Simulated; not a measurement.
# How long does r²SCAN take for CH2NaOSn?

CH2NaOSn has 6 atoms, and is taken here with a charge of −1 and with spin multiplicity 3, which need not be its ground state. A run at the r²SCAN-D4/def2-SVPD level (109 basis functions) needed 3.9 s, on 2 threads of an Intel Xeon at 2.7 GHz. Every run below took under ten seconds.

Neighbour distances include: Na–Sn 3.48 Å, Sn–C 2.16 Å, Na–O 2.15 Å, Na–C 2.91 Å. Single points, computed with an electronic-structure code. Settings: unrestricted. Each run used 2 threads of an Intel Xeon at 2.7 GHz.

| Method | Basis | Energy (hartree) | Wall time | Notes |
| --- | --- | --- | --- | --- |
| r²SCAN-D4 | def2-SVPD (109 functions) | −490.96065 | 3.9 s | no search from other starts; core potential |
| HF | STO-3G (48 functions) | −6235.28633 | 1.9 s |  |

No cost ratio is given, since the runs differ in settings. ⟨S²⟩ of the unrestricted determinant reaches 2.28, against 2.00 for a pure spin state.

The r²SCAN-D4/def2-SVPD run was launched with `dft run input.yaml --threads 2 --pin off --max-ram 4350MiB --events-out events.jsonl --progress --plain --runs-dir runs`.

Times are wall-clock times, each measured once on a host shared with other jobs, which makes it rough. The program was a development build of December 2026, and later builds may differ in speed. Unless noted, its times include a search for a lower state from other starts. Results belong to these settings; their convergence is not shown here.
